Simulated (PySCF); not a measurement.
# C7H10O3: results and run times by method

C7H10O3 (SMILES C=CC1(C)COC(=O)OC1) has 20 atoms, and is taken here as neutral and with spin multiplicity 1. A run at the B3LYP/def2-SVP level (190 basis functions) needed 14 s in PySCF, on 1 thread of an AMD EPYC 7B13 (Zen 3). Every run below took under a minute.

Neighbour distances: C–O 1.19 to 1.42 Å, C–C 1.32 to 1.54 Å, C–H 1.08 to 1.10 Å. Single point, computed with PySCF 2.14.0 (with in-house routines). Settings: def2-SVP (190 functions); density fitting; continuum solvent, tetrahydrofuran. B3LYP took 14 s on 1 thread of an AMD EPYC 7B13 (Zen 3). Result: energy −498.05913 hartree, HOMO–LUMO gap 7.53 eV, dipole 7.33 D.

The geometry is the same as above. NMR calculation, run with PySCF 2.14.0 (with in-house routines). Settings: pcSseg-1 (220 functions); density fitting; continuum solvent, tetrahydrofuran. KT3 took 30 s on 1 thread of an AMD EPYC 7B13 (Zen 3). Result: mean C shielding 99.2 ppm, mean H shielding 27.86 ppm, HOMO–LUMO gap 5.77 eV.

Times are wall-clock times, each measured once on a shared host, where other jobs can slow it. The results hold for the settings shown, and need not be converged.
